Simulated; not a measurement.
# How long does PBE0 take for Hg2S2?

Hg2S2 has 4 atoms, and is taken here as neutral and with spin multiplicity 1. A run at the PBE0-D4/def2-TZVP level (160 basis functions) finished in 2.7 s, on 4 threads of an Arm Neoverse V2, building on an earlier run.

Neighbour distances: Hg–S 2.26 to 2.50 Å. Single points, computed with an electronic-structure code. Settings: def2-TZVP (160 functions); no search from other starts; core potential; started from an earlier run. Each run used 4 threads of an Arm Neoverse V2.

| Method | Energy (hartree) | HOMO–LUMO gap (eV) | Dipole (D) | Wall time | Notes |
| --- | --- | --- | --- | --- | --- |
| PBE-D4 | −1103.13263 | – | 4.89 | 1.8 s | also forces |
| r²SCAN-D4 | −1103.46555 | – | – | 4.6 s |  |
| PBE0-D4 | −1103.08969 | 1.17 | – | 2.7 s |  |
| r²SCANh-D4 | −1103.40618 | 0.42 | – | 4.5 s |  |
| ωB97X-V | −1103.13784 | 3.58 | – | 17 s |  |

No ratio to PBE-D4 is drawn for the higher levels, since the runs differ in settings.

The PBE0-D4 run was launched with `dft run in.yaml --threads 4 --pin off --events-out ev --progress --plain --max-ram 3916MiB`.

Each time is the wall time of a single run on a shared host, where other jobs can slow it. The program was a development build of December 2026, and later builds may differ in speed. Results belong to these settings; their convergence is not shown here.
